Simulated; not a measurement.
# Timings for Mg7: PBE, CCSD(T) and more

Mg7 has 7 atoms, and is taken here with a charge of +1 and with spin multiplicity 2. A run at the CCSD(T)/def2-SVP level (126 basis functions) needed 4.1 min, on 4 threads of an Arm Neoverse V2, building on an earlier run.

Neighbour distances: Mg–Mg 2.97 to 3.37 Å. Single points, run with an electronic-structure code. Settings: unrestricted; no search from other starts. Hardware for each run: 4 threads of an Arm Neoverse V2.

| Method | Basis | Energy (hartree) | Correlation energy (hartree) | Wall time | Notes |
| --- | --- | --- | --- | --- | --- |
| LDA | def2-TZVP (224 functions) | −1393.78844 | – | 3.5 s | started from an earlier run |
| PBE | def2-TZVP (224 functions) | −1399.52725 | – | 7.5 s | started from an earlier run; also forces |
| r²SCAN | def2-TZVP (224 functions) | −1400.17554 | – | 54 s | started from an earlier run |
| HF | STO-3G (63 functions) | −1379.22663 | – | 0.55 s |  |
| LC-ωPBE | def2-TZVP (224 functions) | −1399.77096 | – | 27 s | started from an earlier run |
| PBE0 | def2-TZVP (224 functions) | −1399.64319 | – | 16 s | started from an earlier run |
| r²SCAN0 | def2-TZVP (224 functions) | −1400.13609 | – | 69 s | started from an earlier run |
| MP2 | def2-TZVP (224 functions) | −1398.43123 | −1.37509 | 25 s | 7 frozen orbitals; started from an earlier run |
| CCSD(T) | def2-SVP (126 functions) | −1396.89360 | −0.33584 | 4.1 min | 7 frozen orbitals; started from an earlier run |

No ratio to PBE/def2-TZVP is drawn for the higher levels, since the runs differ in settings. ⟨S²⟩ of the unrestricted determinant reaches 1.59, against 0.75 for a pure spin state.

The CCSD(T)/def2-SVP run was launched with `dft run in.yaml --threads 4 --pin off --events-out ev --progress --plain --max-ram 4787MiB`.

Times are wall-clock times, each measured once on a host shared with other jobs, which makes it rough. The times of the program are those of a development build of December 2026. The results hold for the settings shown, and need not be converged.
